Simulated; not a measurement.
What PBE and HSE06 cost for NiTe2

The system is a slab of composition NiTe2. A run at the HSE06 level (3 atoms, 6×6×1 k mesh) finished in 27 s, on one NVIDIA H100 GPU and 2 threads of an AMD EPYC 7R13 (Zen 3). Every run below took under a minute.

Cell: 3 atoms, edges of 3.713, 3.713 and 30.707 Å, angles of 90°, 90° and 120°. Single points with forces and stress, run with an electronic-structure code. Settings: no spin polarisation.

Method  Basis        k mesh   Gap (eV)  Largest force (eV/Å)  Wall time  Hardware                                            Notes
PBE     PAW, 420 eV  12×12×1  none      0.313                 14 s       2 threads, AMD EPYC 7R13 (Zen 3)                    also bands on a path
r²SCAN  PAW, 500 eV  12×12×1  none      0.002                 22 s       2 threads, AMD EPYC 7R13 (Zen 3)                    also bands on a path and fields on a grid
HSE06   PAW, 420 eV  6×6×1    none      0.466                 27 s       1 × NVIDIA H100 + 2 threads, AMD EPYC 7R13 (Zen 3)

No ratio to PBE is drawn for r²SCAN or HSE06, since the runs differ in hardware or settings.

Another structure of this composition, at the start: 3 atoms, edges of 3.721, 3.721 and 30.707 Å, angles of 90°, 90° and 120°. Relaxation of the atoms and part of the cell, computed with an electronic-structure code. Further output: fields on a grid. Settings: plane waves to 500 eV with PAW; a 12×12×1 k mesh; no spin polarisation. r²SCAN took 12 s on one NVIDIA H100 GPU and 2 threads of an AMD EPYC 7R13 (Zen 3). Result: no gap.

The r²SCAN (single point) run was launched with:
    dft run input.yaml --threads 2 --pin off --max-ram 20275MiB --backend cpu --events-out ev --progress --plain --runs-dir out

Each time is the wall time of a single run on a host shared with other jobs, which makes it rough. Other jobs may have used the GPU too. The times of the program are those of a development build of December 2026. Results belong to these settings; their convergence is not shown here.
